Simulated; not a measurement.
# Timings for C5H7ClN2: HF and r²SCAN

C5H7ClN2 (SMILES CCn1nccc1Cl) has 15 atoms, and is taken here as neutral and with spin multiplicity 1. A run at the r²SCAN-D4/def2-SVP level (151 basis functions) finished in 1.9 s, on 4 threads of an Arm Neoverse V2. Every run below took under ten seconds.

Neighbour distances include: C–Cl 1.71 Å, N–N 1.33 Å, C–N 1.32 to 1.44 Å, C–C 1.38 to 1.53 Å. Single points, computed with an electronic-structure code. Hardware for each run: 4 threads of an Arm Neoverse V2.

| Method | Basis | Energy (hartree) | Wall time | Notes |
| --- | --- | --- | --- | --- |
| r²SCAN-D4 | def2-SVP (151 functions) | −763.85937 | 1.9 s | no search from other starts |
| HF | STO-3G (51 functions) | −753.13373 | 0.18 s |  |

No ratio is drawn from the two times, since the runs differ in settings.

The r²SCAN-D4/def2-SVP run was launched with `dft run input.yaml --threads 4 --pin off --max-ram 7830MiB --events-out events.jsonl --progress --plain --runs-dir runs`.

Times are wall-clock times, each measured once on a host shared with other jobs, which makes it rough. The program was a development build of December 2026, and later builds may differ in speed. Unless noted, its times include a search for a lower state from other starts. The results hold for the settings shown, and need not be converged.
